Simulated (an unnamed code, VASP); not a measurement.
# MoGeO5: results and run times by method

The system is a crystal of composition MoGeO5. A relaxation of cell and atoms at the r²SCAN+rVV10 level (7 atoms, 8×8×4 k mesh) finished in 92 min in VASP, with 1 MPI rank on an AMD EPYC (Zen 4).

Starting cell: 7 atoms, space group P4/mmm, edges of 3.213, 3.213 and 6.802 Å, angles of 90°, 10.03 Å³ per atom. Relaxation of cell and atoms, run with VASP 6.6.1. Settings: plane waves to 660 eV with PAW (Ge_d, Mo_sv, O); an 8×8×4 k mesh; no spin polarisation. r²SCAN+rVV10 took 92 min with 1 MPI rank on an AMD EPYC (Zen 4). Result: relaxed volume 10.00 Å³/atom, no gap.

The time of r²SCAN+rVV10 includes a first relaxation with PBE, which took 19 min.

Starting cell: 7 atoms, space group P1, edges of 3.180, 3.232 and 6.762 Å, angles of 91.6°, 90.5° and 89.9°, 9.92 Å³ per atom. Relaxation of cell and atoms, run with the unnamed code. Settings: plane waves to 420 eV with PAW; a 6×6×4 k mesh; no spin polarisation; PBEsol. Result: relaxed volume 12.25 Å³/atom, no gap.

Each step of the r²SCAN+rVV10 run was launched with `mpirun -np 1 vasp_std > vasp.out`.

Each time is the wall time of a single run on a host shared with other jobs, which makes it rough. The results hold for the settings shown, and need not be converged.
